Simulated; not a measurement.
The cost of calculations on C5H7AlO

C5H7AlO has 14 atoms, and is taken here as neutral and with spin multiplicity 1. A run at the CCSD(T)/def2-SVP level (137 basis functions) finished in 13 s, on 2 threads of an Intel Xeon 6975P-C (Granite Rapids). Every run below took under a minute.

Neighbour distances include: Al–C 1.96 to 2.45 Å, C–O 1.22 Å, C–C 1.29 to 1.49 Å, Al–H 1.59 Å. Single points, run with an electronic-structure code. Each run used 2 threads of an Intel Xeon 6975P-C (Granite Rapids).

Method   Basis                       Energy (hartree)  Correlation energy (hartree)  Wall time  Notes
MP2      def2-TZVPP (326 functions)  −511.35220        −1.11741                      9.0 s      11 frozen orbitals
CCSD(T)  def2-SVP (137 functions)    −510.84571        −1.00390                      13 s       11 frozen orbitals

No cost ratio is given, since the runs differ in settings.

The CCSD(T)/def2-SVP run was launched with:
    dft run input.yaml --threads 2 --pin off --max-ram 5220MiB --events-out events.jsonl --progress --plain --runs-dir runs

Each time is the wall time of a single run on a shared host, where other jobs can slow it. The program was a development build of December 2026, and later builds may differ in speed. Unless noted, its times include a search for a lower state from other starts. The results hold for the settings shown, and need not be converged.
